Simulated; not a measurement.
# BSi71N96H: results and run times by method

The system is a supercell of composition BSi71N96H with a charge of +1 per cell. A run at the r²SCAN level (169 atoms, 1×1×1 k mesh) needed 70 s, on 8 threads of an Intel Xeon Platinum 8488C (Sapphire Rapids). Every run below took under five minutes.

Cell: 169 atoms, edges of 13.273, 13.273 and 11.705 Å, angles of 90°, 90° and 120°, 10.57 Å³ per atom. Single points with forces, run with an electronic-structure code. Settings: a 1×1×1 k mesh; spin-polarised; total moment held. Each run used 8 threads of an Intel Xeon Platinum 8488C (Sapphire Rapids).
- PBE (plane waves to 420 eV with PAW (an earlier set); started from an earlier run): 15 s; gap 0.02 eV, largest force 0.025 eV/Å, net moment 1.00 μB
- r²SCAN (plane waves to 500 eV with PAW (an earlier set)): 70 s; gap 0.03 eV, largest force 0.432 eV/Å, net moment 1.00 μB

No ratio is drawn from the two times, since the runs differ in settings.

The r²SCAN run was launched with `dft run input.yaml --threads 8 --pin off --max-ram 19783MiB --backend cpu --events-out ev --progress --plain --runs-dir out`.

Each time is the wall time of a single run on a shared host, where other jobs can slow it. The times of the program are those of a development build of December 2026. With spin, its times can include a search for a lower state. Gaps lie between the cell's highest filled and lowest empty level on the k mesh. Results belong to these settings; their convergence is not shown here.
